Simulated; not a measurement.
# Timings for C4H5Li: HF and r²SCAN

C4H5Li has 10 atoms, and is taken here as neutral and with spin multiplicity 1. A run at the r²SCAN-D4/def2-SVP level (90 basis functions) took 1.9 s, on 2 threads of an Arm Neoverse V1. Every run below took under ten seconds.

Neighbour distances: C–C 1.26 to 1.31 Å, Li–C 2.21 to 2.22 Å, C–H 1.08 Å, Li–H 1.39 Å. Single points, run with an electronic-structure code. Each run used 2 threads of an Arm Neoverse V1.
- r²SCAN-D4 (def2-SVP, 90 functions; no search from other starts): 1.9 s; energy −162.58362 hartree
- HF (STO-3G, 30 functions): 0.12 s; energy −159.68177 hartree

No ratio is drawn from the two times, since the runs differ in settings.

The r²SCAN-D4/def2-SVP run was launched with `dft run input.yaml --threads 2 --pin off --max-ram 4350MiB --events-out events.jsonl --progress --plain --runs-dir runs`.

Times are wall-clock times, each measured once on a shared host, where other jobs can slow it. The times of the program are those of a development build of December 2026. Unless noted, its times include a search for a lower state from other starts. The results hold for the settings shown, and need not be converged.
